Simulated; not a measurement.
# What HF and r²SCAN cost for C4H5

C4H5 (SMILES [CH-]1C2CC12) has 9 atoms, and is taken here with a charge of −1 and with spin multiplicity 1. A run at the r²SCAN-D4/def2-SVPD level (120 basis functions) finished in 3.6 s, on 2 threads of an Intel Xeon at 2.5 GHz (Skylake/Cascade Lake). Every run below took under ten seconds.

Neighbour distances: C–C 1.50 to 1.53 Å, C–H 1.09 to 1.16 Å. Single points, computed with an electronic-structure code. Hardware for each run: 2 threads of an Intel Xeon at 2.5 GHz (Skylake/Cascade Lake).

| Method | Basis | Energy (hartree) | Wall time | Notes |
| --- | --- | --- | --- | --- |
| r²SCAN-D4 | def2-SVPD (120 functions) | −155.07033 | 3.6 s | no search from other starts |
| HF | STO-3G (25 functions) | −152.15394 | 0.43 s |  |

No cost ratio is given, since the runs differ in settings.

The r²SCAN-D4/def2-SVPD run was launched with `dft run input.yaml --threads 2 --pin off --max-ram 4350MiB --events-out events.jsonl --progress --plain --runs-dir runs`.

Times are wall-clock times, each measured once on a host shared with other jobs, which makes it rough. The program was a development build of December 2026, and later builds may differ in speed. Unless noted, its times include a search for a lower state from other starts. Results belong to these settings; their convergence is not shown here.
